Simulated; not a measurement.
# The cost of calculations on InBGeH4O

InBGeH4O has 8 atoms, and is taken here as neutral and with spin multiplicity 3, which need not be its ground state. A run at the PBE0/def2-TZVPD level (223 basis functions) needed 39 s, on 2 threads of an Arm Neoverse V2. Every run below took under a minute.

Neighbour distances include: In–O 2.14 Å, B–Ge 2.11 Å, B–O 1.32 Å, Ge–H 1.55 to 1.58 Å. Single point, computed with an electronic-structure code. Settings: def2-TZVPD (223 functions); unrestricted; core potential. PBE0 took 39 s on 2 threads of an Arm Neoverse V2. Result: energy −2369.23210 hartree.

Another geometry was used too. Neighbour distances include: In–O 2.05 Å, B–Ge 2.06 Å, B–O 1.30 Å, Ge–H 1.51 to 1.54 Å. Single point, run with an electronic-structure code. Settings: def2-SVP (106 functions); unrestricted; no search from other starts; core potential. r²SCAN-D4 took 8.4 s on 2 threads of an Arm Neoverse V2. Result: energy −2369.22749 hartree.

The PBE0/def2-TZVPD run was launched with `dft run input.yaml --threads 2 --pin off --max-ram 4350MiB --events-out events.jsonl --progress --plain --runs-dir runs`.

Each time is the wall time of a single run on a host shared with other jobs, which makes it rough. The times of the program are those of a development build of December 2026. Unless noted, its times include a search for a lower state from other starts. The results hold for the settings shown, and need not be converged.
